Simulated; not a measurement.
# How long does HSE06 take for BaSrI4?

The system is a crystal of composition BaSrI4. A run at the HSE06 level (6 atoms, 4×4×4 k mesh) took 5.8 min, on 4 threads of an Arm Neoverse V2. Every run below took under ten minutes.

Cell: 6 atoms, space group R-3m, edges of 10.000 Å, angles of 33.7°, 45.74 Å³ per atom. Single points with forces and stress, computed with an electronic-structure code. Settings: a 4×4×4 k mesh; no spin polarisation.

| Method | Basis | Gap (eV) | Pressure (GPa) | Wall time | Hardware | Notes |
| --- | --- | --- | --- | --- | --- | --- |
| PBE | PAW, 420 eV | 3.36 | 0.1 | 15 s | 4 threads, Intel Xeon at 2.5 GHz (Skylake/Cascade Lake) |  |
| r²SCAN | PAW, 500 eV | 3.78 | 0.0 | 18 s | 2 threads, Arm Neoverse V2 |  |
| HSE06 | PAW, 420 eV | 4.26 | −0.1 | 5.8 min | 4 threads, Arm Neoverse V2 | also bands on a path and fields on a grid |
| PBE0 | PAW, 420 eV | 4.96 | −0.2 | 5.5 min | 4 threads, Arm Neoverse V2 | also bands on a path |

No ratio to PBE is drawn for r²SCAN, HSE06 or PBE0, since the runs differ in hardware and settings. The gap is 0.90 eV wider with HSE06 than with PBE.

Starting cell: 6 atoms, space group R-3m, edges of 10.020 Å, angles of 33.7°, 46.01 Å³ per atom. Relaxations of cell and atoms, computed with an electronic-structure code. Settings: a 6×6×6 k mesh; no spin polarisation. Each run used 4 threads of an Arm Neoverse V2.

| Method | Basis | Relaxed volume (Å³/atom) | Gap (eV) | Wall time |
| --- | --- | --- | --- | --- |
| LDA | PAW, 420 eV | 41.29 | 2.98 | 27 s |
| r²SCAN | PAW, 500 eV | 45.74 | 3.78 | 38 s |

No ratio is drawn from the two times, since the runs differ in settings.

The HSE06 run was launched with `dft run input.yaml --threads 4 --pin off --max-ram 5529MiB --backend cpu --events-out ev --progress --plain --runs-dir out`.

Times are wall-clock times, each measured once on a shared host, where other jobs can slow it. The program was a development build of December 2026, and later builds may differ in speed. Gaps are read on the k mesh, which can miss the band edges. The results hold for the settings shown, and need not be converged.
